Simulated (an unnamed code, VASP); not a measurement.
# YPb11S12 at 2 levels of theory: results, times and hardware

The system is a supercell of composition YPb11S12 with a charge of +1 per cell. A run at the r²SCAN level (24 atoms, 3×3×2 k mesh) needed 12 min in VASP, with 4 MPI ranks on an Intel Xeon Platinum 8488C (Sapphire Rapids).

Starting cell: 24 atoms, edges of 8.651, 11.983 and 8.559 Å, angles of 90°, 90° and 133.8°, 26.66 Å³ per atom. Relaxation of the atoms, computed with the unnamed code. Further output: populations and field gradients. Settings: plane waves to 420 eV with PAW; a 3×3×2 k mesh; no spin polarisation; PBE. Result: gap 1.37 eV.

The cell is the same as at the start above. Single point with forces, stress and field gradients, run with VASP 6.6.1. Settings: plane waves to 440 eV with PAW (Pb_d, S, Y_sv); a 3×3×2 k mesh; no spin polarisation. r²SCAN took 12 min with 4 MPI ranks on an Intel Xeon Platinum 8488C (Sapphire Rapids). Result: largest force 1.045 eV/Å.

The forces show that the atoms are well away from equilibrium. The time of r²SCAN includes a first step with PBE, which took 3.9 min.

Each step of the r²SCAN run was launched with `mpirun -np 4 vasp_std > vasp.out`.

Each time is the wall time of a single run on a shared host, where other jobs can slow it. The unnamed code was a development build of December 2026. Gaps lie between the cell's highest filled and lowest empty level on the k mesh. The results hold for the settings shown, and need not be converged.
